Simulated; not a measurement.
# The cost of calculations on CH2O2

CH2O2 (SMILES O=[C][OH2+]) has 5 atoms, and is taken here with a charge of +1 and with spin multiplicity 2. A run at the r²SCAN-D4/def2-SVP level (52 basis functions) took 3.9 s, on 1 thread of an AMD EPYC (Zen 3).

Neighbour distances: C–O 1.15 to 1.41 Å, O–H 0.99 to 1.00 Å. Single points, run with an electronic-structure code. Settings: unrestricted. Each one ran with 1 thread of an AMD EPYC (Zen 3).

| Method | Basis | Energy (hartree) | Wall time | Notes |
| --- | --- | --- | --- | --- |
| r²SCAN-D4 | def2-SVP (52 functions) | −189.09588 | 3.9 s | no search from other starts |
| HF | STO-3G (17 functions) | −185.92458 | 0.53 s |  |

No cost ratio is given, since the runs differ in settings.

The r²SCAN-D4/def2-SVP run was launched with `dft run input.yaml --threads 1 --pin off --max-ram 2610MiB --events-out events.jsonl --progress --plain --runs-dir runs`.

Each time is the wall time of a single run on a host shared with other jobs, which makes it rough. The times of the program are those of a development build of December 2026. Unless noted, its times include a search for a lower state from other starts. The results hold for the settings shown, and need not be converged.
